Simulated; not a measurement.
# The cost of calculations on AlSiNH5OCl

AlSiNH5OCl (SMILES N[SiH2][Al]([OH])[Cl]) has 10 atoms, and is taken here as neutral and with spin multiplicity 1. A run at the CCSD(T)/def2-TZVPP level (258 basis functions) took 4.0 min, on 4 threads of an Arm Neoverse N1.

Neighbour distances include: Al–Cl 2.12 Å, Al–Si 2.46 Å, Si–N 1.73 Å, Al–O 1.69 Å. Single points, computed with an electronic-structure code. Each one ran with 4 threads of an Arm Neoverse N1.

| Method | Basis | Energy (hartree) | Correlation energy (hartree) | HOMO–LUMO gap (eV) | Dipole (D) | Wall time | Notes |
| --- | --- | --- | --- | --- | --- | --- | --- |
| PBE-D4 | def2-TZVPP (258 functions) | −1124.73764 | – | 3.86 | 0.61 | 4.2 s | also forces |
| r²SCAN-D4 | def2-TZVPP (258 functions) | −1125.20844 | – | 4.28 | 0.60 | 8.5 s | also forces |
| PBE0-D4 | def2-TZVPP (258 functions) | −1124.83008 | – | 5.80 | – | 5.5 s |  |
| ωB97M-V | def2-TZVPP (258 functions) | −1125.24893 | – | 9.57 | 0.60 | 20 s | also forces |
| ωB97X-V | def2-TZVPP (258 functions) | −1125.15854 | – | 9.99 | – | 14 s |  |
| B2PLYP | def2-TZVPP (258 functions) | −1124.89966 | – | – | – | 9.5 s | 17 frozen orbitals |
| MP2 | def2-QZVPP (474 functions) | −1123.77756 | −0.90991 | – | – | 34 s | 17 frozen orbitals |
| CCSD(T) | def2-TZVPP (258 functions) | −1123.75235 | −0.92025 | – | – | 4.0 min | 17 frozen orbitals |

With matching settings and hardware, r²SCAN-D4/def2-TZVPP took about 2.0 times as long as PBE-D4/def2-TZVPP, and ωB97M-V/def2-TZVPP about 4.8 times. No ratio to PBE-D4/def2-TZVPP is drawn for the other higher levels, since the runs differ in settings.

The CCSD(T)/def2-TZVPP run was launched with `dft run in.yaml --threads 4 --pin off --events-out ev --progress --plain --max-ram 10444MiB`.

Times are wall-clock times, each measured once on a host shared with other jobs, which makes it rough. The program was a development build of December 2026, and later builds may differ in speed. Unless noted, its times include a search for a lower state from other starts. The results hold for the settings shown, and need not be converged.
